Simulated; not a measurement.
How long does CCSD(T) take for C6H4O2?

C6H4O2 (SMILES C#Cc1ccoc1O) has 12 atoms, and is taken here as neutral and with spin multiplicity 1. A run at the CCSD(T)/def2-SVP level (132 basis functions) took 78 s, on 2 threads of an Intel Xeon at 2.5 GHz (Skylake/Cascade Lake).

Neighbour distances: C–O 1.33 to 1.38 Å, C–C 1.21 to 1.45 Å, O–H 0.97 Å, C–H 1.07 to 1.09 Å. Single points, computed with an electronic-structure code. Hardware for each run: 2 threads of an Intel Xeon at 2.5 GHz (Skylake/Cascade Lake).

Method   Basis                       Energy (hartree)  Correlation energy (hartree)  HOMO–LUMO gap (eV)  Dipole (D)  Wall time  Notes
PBE0     def2-SVPD (198 functions)   −380.70514        –                             6.08                1.86        26 s       also forces
MP2      def2-TZVPP (304 functions)  −380.69683        −1.38599                      –                   –           44 s       8 frozen orbitals
CCSD(T)  def2-SVP (132 functions)    −380.07749        −1.20373                      –                   –           78 s       8 frozen orbitals

No ratio to PBE0/def2-SVPD is drawn for MP2/def2-TZVPP or CCSD(T)/def2-SVP, since the runs differ in settings.

Another geometry was used too. Neighbour distances: C–O 1.34 to 1.36 Å, C–C 1.20 to 1.43 Å, O–H 0.97 Å, C–H 1.05 to 1.07 Å. Single point, run with an electronic-structure code. Settings: def2-SVP (132 functions); no search from other starts. r²SCAN-D4 took 4.2 s on 2 threads of an Intel Xeon at 2.5 GHz (Skylake/Cascade Lake). Result: energy −380.90304 hartree, HOMO–LUMO gap 4.57 eV.

The CCSD(T)/def2-SVP run was launched with:
    dft run input.yaml --threads 2 --pin off --max-ram 5220MiB --events-out events.jsonl --progress --plain --runs-dir runs

Times are wall-clock times, each measured once on a shared host, where other jobs can slow it. The program was a development build of December 2026, and later builds may differ in speed. Unless noted, its times include a search for a lower state from other starts. The results hold for the settings shown, and need not be converged.
